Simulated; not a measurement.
# The cost of calculations on CH5NOSi

CH5NOSi (SMILES O=CN[SiH3]) has 9 atoms, and is taken here as neutral and with spin multiplicity 1. A run at the CCSD(T)/def2-TZVPP level (205 basis functions) needed 76 s, on 2 threads of an Arm Neoverse V2. Every run below took under five minutes.

Neighbour distances include: Si–N 1.76 Å, C–O 1.21 Å, C–N 1.36 Å, Si–H 1.48 to 1.49 Å. Single points, computed with an electronic-structure code. Hardware for each run: 2 threads of an Arm Neoverse V2.

| Method | Basis | Energy (hartree) | Correlation energy (hartree) | HOMO–LUMO gap (eV) | Dipole (D) | Wall time | Notes |
| --- | --- | --- | --- | --- | --- | --- | --- |
| LDA | def2-TZVPP (205 functions) | −458.16430 | – | 5.06 | – | 1.2 s |  |
| revPBE-D4 | def2-TZVPP (205 functions) | −460.59680 | – | 5.19 | – | 2.1 s |  |
| B97M-V | def2-TZVPP (205 functions) | −460.58368 | – | 5.97 | – | 11 s |  |
| r²SCAN-D4 | def2-TZVPP (205 functions) | −460.57376 | – | 5.74 | 3.39 | 5.5 s | also forces |
| HSE06-D4 | def2-TZVPP (205 functions) | −460.36310 | – | 7.08 | – | 2.9 s |  |
| PBE0-D4 | def2-TZVPP (205 functions) | −460.37860 | – | 7.88 | – | 2.7 s |  |
| ωB97X-V | def2-TZVPP (205 functions) | −460.58920 | – | 12.60 | – | 8.0 s |  |
| B2PLYP | def2-TZVPP (205 functions) | −460.44402 | – | – | – | 5.5 s | 8 frozen orbitals |
| MP2 | def2-QZVPP (391 functions) | −459.93271 | −0.77527 | – | – | 20 s | 8 frozen orbitals |
| RPA@PBE | def2-TZVPP (205 functions) | −460.27061 | −1.18632 | – | – | 5.5 s | 8 frozen orbitals |
| CCSD(T) | def2-TZVPP (205 functions) | −459.92210 | −0.78190 | – | – | 76 s | 8 frozen orbitals |

With matching settings and hardware, B2PLYP/def2-TZVPP took about 4.6 times as long as LDA/def2-TZVPP, RPA@PBE/def2-TZVPP about 4.6 times and CCSD(T)/def2-TZVPP about 63 times. No ratio to LDA/def2-TZVPP is drawn for r²SCAN-D4/def2-TZVPP or MP2/def2-QZVPP, since the runs differ in settings.

The CCSD(T)/def2-TZVPP run was launched with `dft run in.yaml --threads 2 --pin off --events-out ev --progress --plain --max-ram 4352MiB`.

Times are wall-clock times, each measured once on a shared host, where other jobs can slow it. The times of the program are those of a development build of December 2026. Unless noted, its times include a search for a lower state from other starts. The results hold for the settings shown, and need not be converged.
